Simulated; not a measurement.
# The cost of calculations on C6H7NO2

C6H7NO2 (SMILES CC(=O)CC(O)=CC#N) has 16 atoms, and is taken here as neutral and with spin multiplicity 1. A run at the CCSD(T)/def2-SVP level (161 basis functions) needed 2.7 min, on 2 threads of an Arm Neoverse V1. Every run below took under five minutes.

Neighbour distances include: C–O 1.22 to 1.33 Å, C–N 1.17 Å, C–C 1.36 to 1.52 Å, O–H 0.99 Å. Single points, computed with an electronic-structure code. Each one ran with 2 threads of an Arm Neoverse V1.

| Method | Basis | Energy (hartree) | Correlation energy (hartree) | Wall time | Notes |
| --- | --- | --- | --- | --- | --- |
| MP2 | def2-TZVPP (377 functions) | −437.22505 | −1.61540 | 32 s | 9 frozen orbitals |
| CCSD(T) | def2-SVP (161 functions) | −436.52067 | −1.41579 | 2.7 min | 9 frozen orbitals |

No cost ratio is given, since the runs differ in settings.

Another geometry was used too. Neighbour distances include: C–O 1.20 to 1.35 Å, C–N 1.15 Å, C–C 1.34 to 1.53 Å, O–H 0.97 Å. Single point, run with an electronic-structure code. Settings: def2-SVP (161 functions); no search from other starts. r²SCAN-D4 took 5.1 s on 2 threads of an Arm Neoverse V1. Result: energy −437.45014 hartree, HOMO–LUMO gap 4.64 eV.

The CCSD(T)/def2-SVP run was launched with `dft run input.yaml --threads 2 --pin off --max-ram 5220MiB --events-out events.jsonl --progress --plain --runs-dir runs`.

Times are wall-clock times, each measured once on a host shared with other jobs, which makes it rough. The times of the program are those of a development build of December 2026. Unless noted, its times include a search for a lower state from other starts. Results belong to these settings; their convergence is not shown here.
